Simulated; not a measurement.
# How long does r²SCAN take for Ta2PbO3?

The system is a crystal of composition Ta2PbO3. A run at the r²SCAN level (12 atoms, 8×4×6 k mesh) finished in 3.8 min, on 1 thread of an AMD EPYC 9R45 (Zen 5). Every run below took under five minutes.

Cell: 12 atoms, space group Pm, edges of 3.804, 8.353 and 5.715 Å, angles of 90°, 104.3° and 90°, 14.66 Å³ per atom. Single points with forces, stress, bands on a path, DOS and populations, computed with an electronic-structure code. Settings: an 8×4×6 k mesh; no spin polarisation. Hardware for each run: 1 thread of an AMD EPYC 9R45 (Zen 5).
- PBE (plane waves to 420 eV with PAW; also fields on a grid): 2.4 min; no gap, pressure 0.0 GPa, largest force 0.004 eV/Å
- r²SCAN (plane waves to 500 eV with PAW): 3.8 min; no gap, pressure −4.2 GPa, largest force 0.277 eV/Å

No cost ratio is given, since the runs differ in settings.

The r²SCAN run was launched with `dft run input.yaml --threads 1 --pin off --max-ram 2560MiB --backend cpu --events-out ev --progress --plain --runs-dir out`.

Times are wall-clock times, each measured once on a shared host, where other jobs can slow it. The times of the program are those of a development build of December 2026. The results hold for the settings shown, and need not be converged.
